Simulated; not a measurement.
# C4H7FO: results and run times by method

C4H7FO (SMILES CC1(F)COC1) has 13 atoms, and is taken here as neutral and with spin multiplicity 1. A run at the CCSD(T)/def2-SVP level (119 basis functions) finished in 49 s, on 2 threads of an AMD EPYC (Zen 3). Every run below took under a minute.

Neighbour distances: C–F 1.39 Å, C–O 1.44 Å, C–C 1.51 to 1.54 Å, C–H 1.11 Å. Single points, computed with an electronic-structure code. Each run used 2 threads of an AMD EPYC (Zen 3).

| Method | Basis | Energy (hartree) | Correlation energy (hartree) | Wall time | Notes |
| --- | --- | --- | --- | --- | --- |
| MP2 | def2-TZVPP (284 functions) | −331.09322 | −1.15640 | 23 s | 6 frozen orbitals |
| CCSD(T) | def2-SVP (119 functions) | −330.54560 | −0.99768 | 49 s | 6 frozen orbitals |

No ratio is drawn from the two times, since the runs differ in settings.

Neighbour distances at the start: C–F 1.33 Å, C–O 1.43 to 1.47 Å, C–C 1.48 to 1.57 Å, C–H 1.02 to 1.15 Å. Geometry optimisation, computed with an electronic-structure code. Settings: STO-3G (37 functions). CAM-B3LYP-D4 took 52 s on 1 thread of an Intel Xeon at 2.5 GHz (Skylake/Cascade Lake). Result: energy −327.14185 hartree, dipole 1.21 D.

Another geometry was used too. Neighbour distances: C–F 1.38 Å, C–O 1.43 Å, C–C 1.51 to 1.53 Å, C–H 1.09 Å. Single point, computed with an electronic-structure code. Settings: def2-SVP (119 functions); no search from other starts. r²SCAN-D4 took 4.5 s on 2 threads of an AMD EPYC (Zen 3). Result: energy −331.23466 hartree, HOMO–LUMO gap 7.21 eV.

The CCSD(T)/def2-SVP run was launched with `dft run input.yaml --threads 2 --pin off --max-ram 5220MiB --events-out events.jsonl --progress --plain --runs-dir runs`.

Times are wall-clock times, each measured once on a shared host, where other jobs can slow it. The times of the program are those of a development build of December 2026. Unless noted, its times include a search for a lower state from other starts. The results hold for the settings shown, and need not be converged.
